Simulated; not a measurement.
# Timings for C5H8ClF: HF and r²SCAN

C5H8ClF (SMILES CC(=CCl)CCF) has 15 atoms, and is taken here as neutral and with spin multiplicity 1. A run at the r²SCAN-D4/def2-SVP level (142 basis functions) finished in 2.0 s, on 4 threads of an Arm Neoverse V1. Every run below took under ten seconds.

Neighbour distances: C–Cl 1.72 Å, C–F 1.37 Å, C–C 1.33 to 1.53 Å, C–H 1.08 to 1.10 Å. Single points, run with an electronic-structure code. Each run used 4 threads of an Arm Neoverse V1.
- r²SCAN-D4 (def2-SVP, 142 functions; no search from other starts): 2.0 s; energy −754.81033 hartree
- HF (STO-3G, 47 functions): 0.18 s; energy −744.27167 hartree

No cost ratio is given, since the runs differ in settings.

The r²SCAN-D4/def2-SVP run was launched with `dft run input.yaml --threads 4 --pin off --max-ram 7830MiB --events-out events.jsonl --progress --plain --runs-dir runs`.

Times are wall-clock times, each measured once on a shared host, where other jobs can slow it. The times of the program are those of a development build of December 2026. Unless noted, its times include a search for a lower state from other starts. The results hold for the settings shown, and need not be converged.
